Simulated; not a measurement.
# How long does CCSD(T) take for C7H6?

C7H6 (SMILES C=C=C=CC#CC) has 13 atoms, and is taken here as neutral and with spin multiplicity 1. A run at the CCSD(T)/def2-SVP level (128 basis functions) took 27 s, on 2 threads of an Intel Xeon at 2.7 GHz.

Neighbour distances: C–C 1.22 to 1.45 Å, C–H 1.10 Å. Single points, computed with an electronic-structure code. Each one ran with 2 threads of an Intel Xeon at 2.7 GHz.
- MP2 (def2-TZVPP, 301 functions; 7 frozen orbitals): 14 s; energy −269.59287 hartree, correlation energy −1.08770 hartree
- CCSD(T) (def2-SVP, 128 functions; 7 frozen orbitals): 27 s; energy −269.20423 hartree, correlation energy −0.99513 hartree

No cost ratio is given, since the runs differ in settings.

Another geometry was used too. Neighbour distances: C–C 1.20 to 1.44 Å, C–H 1.08 to 1.09 Å. Single point, computed with an electronic-structure code. Settings: def2-SVP (128 functions); no search from other starts. r²SCAN-D4 took 1.8 s on 2 threads of an Intel Xeon at 2.7 GHz. Result: energy −269.83203 hartree.

The CCSD(T)/def2-SVP run was launched with `dft run input.yaml --threads 2 --pin off --max-ram 4350MiB --events-out events.jsonl --progress --plain --runs-dir runs`.

Times are wall-clock times, each measured once on a shared host, where other jobs can slow it. The program was a development build of December 2026, and later builds may differ in speed. Unless noted, its times include a search for a lower state from other starts. Results belong to these settings; their convergence is not shown here.
